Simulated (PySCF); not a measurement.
# How long does PBE0 take for C6H7O2?

C6H7O2 (SMILES C=C(C)C=CC(=O)[O-]) has 15 atoms, and is taken here with a charge of −1 and with spin multiplicity 1. An NMR calculation at the PBE0/pcSseg-1 level (171 basis functions) needed 20 s in PySCF, on 1 thread of an Arm Neoverse V2. Every run below took under a minute.

Neighbour distances: C–O 1.24 Å, C–C 1.33 to 1.55 Å, C–H 1.08 to 1.09 Å. NMR calculations, run with PySCF 2.14.0 (with in-house routines). Settings: density fitting. Hardware for each run: 1 thread of an Arm Neoverse V2.

| Method | Basis | Mean C shielding (ppm) | Mean H shielding (ppm) | HOMO–LUMO gap (eV) | Wall time | Notes |
| --- | --- | --- | --- | --- | --- | --- |
| BP86 | pcSseg-1 (171 functions) | 60.2 | 27.81 | 1.60 | 28 s | also field gradients and a triplet excitation |
| B97-2 | 6-31G-J (124 functions) | 68.9 | 28.78 | 5.14 | 11 s | continuum solvent, methanol |
| PBE0 | pcSseg-1 (171 functions) | 62.6 | 27.77 | 4.09 | 20 s | also field gradients and a triplet excitation |

No ratio to BP86/pcSseg-1 is drawn for B97-2/6-31G-J or PBE0/pcSseg-1, since the runs differ in settings.

Each time is the wall time of a single run on a host shared with other jobs, which makes it rough. Results belong to these settings; their convergence is not shown here.
